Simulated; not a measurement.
# CH4BNS at 6 levels of theory: results, times and hardware

CH4BNS has 8 atoms, and is taken here as neutral and with spin multiplicity 1. A run at the CCSD(T)/def2-TZVPP level (191 basis functions) needed 63 s, on 2 threads of an Intel Xeon Platinum 8259CL (Cascade Lake). Every run below took under five minutes.

Neighbour distances include: N–S 1.79 Å, C–N 1.25 Å, B–C 1.41 Å, S–H 1.34 Å. Single points, run with an electronic-structure code. Settings: def2-TZVPP (191 functions). Hardware for each run: 2 threads of an Intel Xeon Platinum 8259CL (Cascade Lake).

| Method | Energy (hartree) | Correlation energy (hartree) | HOMO–LUMO gap (eV) | Wall time | Notes |
| --- | --- | --- | --- | --- | --- |
| PBE-D4 | −517.95570 | – | – | 2.9 s |  |
| r²SCAN-D4 | −518.17749 | – | – | 4.9 s |  |
| B3LYP-D4 | −518.31414 | – | – | 3.9 s |  |
| PBE0-D4 | −517.99058 | – | 4.93 | 4.2 s |  |
| ωB97M-V | −518.19845 | – | – | 12 s |  |
| CCSD(T) | −517.53200 | −0.70949 | – | 63 s | 8 frozen orbitals |

With matching settings and hardware, r²SCAN-D4 took about 1.7 times as long as PBE-D4, ωB97M-V about 4.0 times and CCSD(T) about 22 times.

The CCSD(T) run was launched with `dft run in.yaml --threads 2 --pin off --events-out ev --progress --plain --max-ram 4352MiB`.

Each time is the wall time of a single run on a shared host, where other jobs can slow it. The times of the program are those of a development build of December 2026. Unless noted, its times include a search for a lower state from other starts. Results belong to these settings; their convergence is not shown here.
